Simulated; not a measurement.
# LaAl4 at 4 levels of theory: results, times and hardware

LaAl4 has 5 atoms, and is taken here as neutral and with spin multiplicity 4, which need not be its ground state. A run at the PBE0-D4/def2-TZVP level (188 basis functions) needed 11 s, on 4 threads of an Arm Neoverse V1, building on an earlier run. Every run below took under a minute.

Neighbour distances: La–Al 2.97 to 2.98 Å, Al–Al 2.66 Å. Single points, computed with an electronic-structure code. Settings: def2-TZVP (188 functions); unrestricted; no search from other starts; core potential; started from an earlier run. Each one ran with 4 threads of an Arm Neoverse V1.

| Method | Energy (hartree) | Wall time |
| --- | --- | --- |
| BLYP-D4 | −1001.27392 | 8.0 s |
| PBE-D4 | −1000.79323 | 7.0 s |
| r²SCAN-D4 | −1001.20017 | 21 s |
| PBE0-D4 | −1000.84274 | 11 s |

No ratio to PBE-D4 is drawn for r²SCAN-D4 or PBE0-D4, because of a start from an earlier run.

The PBE0-D4 run was launched with `dft run in.yaml --threads 4 --pin off --events-out ev --progress --plain --max-ram 4787MiB`.

Times are wall-clock times, each measured once on a shared host, where other jobs can slow it. The times of the program are those of a development build of December 2026. Results belong to these settings; their convergence is not shown here.
